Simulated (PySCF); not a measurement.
# How long does CCSD(T) take for HfHSBr3?

HfHSBr3 has 6 atoms, and is taken here as neutral and with spin multiplicity 1. A run at the CCSD(T)/def2-TZVP level (227 basis functions) finished in 11 min in PySCF, on 2 threads of an Intel Xeon 6975P-C (Granite Rapids).

Neighbour distances: Hf–Br 2.47 to 2.48 Å, Hf–S 2.41 Å, S–H 1.35 Å. Single points, computed with PySCF 2.14.0. Settings: density fitting; core potential. Each one ran with 2 threads of an Intel Xeon 6975P-C (Granite Rapids).

| Method | Basis | Energy (hartree) | Correlation energy (hartree) | HOMO–LUMO gap (eV) | Dipole (D) | Wall time | Notes |
| --- | --- | --- | --- | --- | --- | --- | --- |
| PBE-D4 | def2-TZVPP (256 functions) | −8168.28750 | – | 3.74 | 0.54 | 38 s |  |
| SVWN5 | def2-TZVPP (256 functions) | −8157.48602 | – | 3.66 | 0.61 | 30 s |  |
| r²SCAN-D4 | def2-TZVPP (256 functions) | −8169.55102 | – | 4.20 | 0.59 | 52 s |  |
| B3LYP-D4 | def2-TZVPP (256 functions) | −8169.72055 | – | 5.27 | 0.56 | 29 s |  |
| PBE0-D4 | def2-TZVPP (256 functions) | −8168.55489 | – | 5.71 | 0.58 | 30 s |  |
| ωB97M-V | def2-TZVPP (256 functions) | −8169.06002 | – | 9.85 | 0.57 | 1.7 min |  |
| PBE-QIDH | def2-TZVPP (256 functions) | −8167.33627 | – | – | – | 29 s | 47 frozen orbitals |
| MP2 | def2-TZVPP (256 functions) | −8164.14172 | −0.97487 | – | – | 9.6 s | 47 frozen orbitals |
| CCSD(T) | def2-TZVP (227 functions) | −8164.18747 | −1.02461 | – | – | 11 min | 47 frozen orbitals |

At the same numerical settings on the same kind of machine, r²SCAN-D4/def2-TZVPP took about 1.4 times as long as PBE-D4/def2-TZVPP, ωB97M-V/def2-TZVPP about 2.6 times and PBE-QIDH/def2-TZVPP about 0.76 times. A ratio under one can come from fewer iterations or a quieter host. No ratio to PBE-D4/def2-TZVPP is drawn for MP2/def2-TZVPP or CCSD(T)/def2-TZVP, because of different settings or possibly different loads on the hosts.

The CCSD(T)/def2-TZVP run was launched with `python input.py`.

Times are wall-clock times, each measured once on a host shared with other jobs, which makes it rough. Results belong to these settings; their convergence is not shown here.
